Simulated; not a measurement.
# Si47C48 at 3 levels of theory: results, times and hardware

The system is a supercell of composition Si47C48. A run at the HSE06 level (95 atoms, 1×1×1 shifted k mesh) needed 23 s, on one NVIDIA H100 GPU and 4 threads of an AMD EPYC 7R13 (Zen 3), building on an earlier run.

Cell: 95 atoms, edges of 10.718, 10.718 and 10.129 Å, angles of 90°, 90° and 120°, 10.61 Å³ per atom. Single points with forces, computed with an electronic-structure code. Settings: no spin polarisation. Each run used one NVIDIA H100 GPU and 4 threads of an AMD EPYC 7R13 (Zen 3).
- PBE (plane waves to 420 eV with PAW (an earlier set); 2×2×2 shifted mesh; started from an earlier run; also populations and analysis of states): 6.2 s; gap 0.15 eV, largest force 0.095 eV/Å
- r²SCAN (plane waves to 500 eV with PAW (an earlier set); 1×1×1 shifted mesh): 5.5 s; gap 0.29 eV, largest force 0.282 eV/Å
- HSE06 (plane waves to 420 eV with PAW (an earlier set); 1×1×1 shifted mesh; started from an earlier run; also populations and analysis of states): 23 s; gap 0.60 eV, largest force 0.295 eV/Å

No ratio to PBE is drawn for r²SCAN or HSE06, since the runs differ in settings.

Times are wall-clock times, each measured once on a shared host, where other jobs can slow it. Other jobs may have used the GPU too. The times of the program are those of a development build of December 2026. Gaps lie between the cell's highest filled and lowest empty level on the k mesh. Results belong to these settings; their convergence is not shown here.
